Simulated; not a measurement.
The cost of calculations on Sn2H2O3Cl2

Sn2H2O3Cl2 has 9 atoms, and is taken here as neutral and with spin multiplicity 1. A run at the r²SCAN-D4/def2-SVP level (140 basis functions) took 6.0 s, on 2 threads of an Intel Xeon at 2.5 GHz (Skylake/Cascade Lake). Every run below took under ten seconds.

Neighbour distances: Sn–Cl 2.52 to 2.74 Å, Sn–O 1.99 to 2.21 Å, O–Cl 1.63 Å, O–H 0.95 to 0.96 Å. Single points, run with an electronic-structure code. Hardware for each run: 2 threads of an Intel Xeon at 2.5 GHz (Skylake/Cascade Lake).

Method     Basis                     Energy (hartree)  Wall time  Notes
r²SCAN-D4  def2-SVP (140 functions)  −1575.48048       6.0 s      no search from other starts; core potential
HF         STO-3G (89 functions)     −13058.42180      4.2 s

No ratio is drawn from the two times, since the runs differ in settings.

The r²SCAN-D4/def2-SVP run was launched with:
    dft run input.yaml --threads 2 --pin off --max-ram 4350MiB --events-out events.jsonl --progress --plain --runs-dir runs

Times are wall-clock times, each measured once on a shared host, where other jobs can slow it. The program was a development build of December 2026, and later builds may differ in speed. Unless noted, its times include a search for a lower state from other starts. Results belong to these settings; their convergence is not shown here.
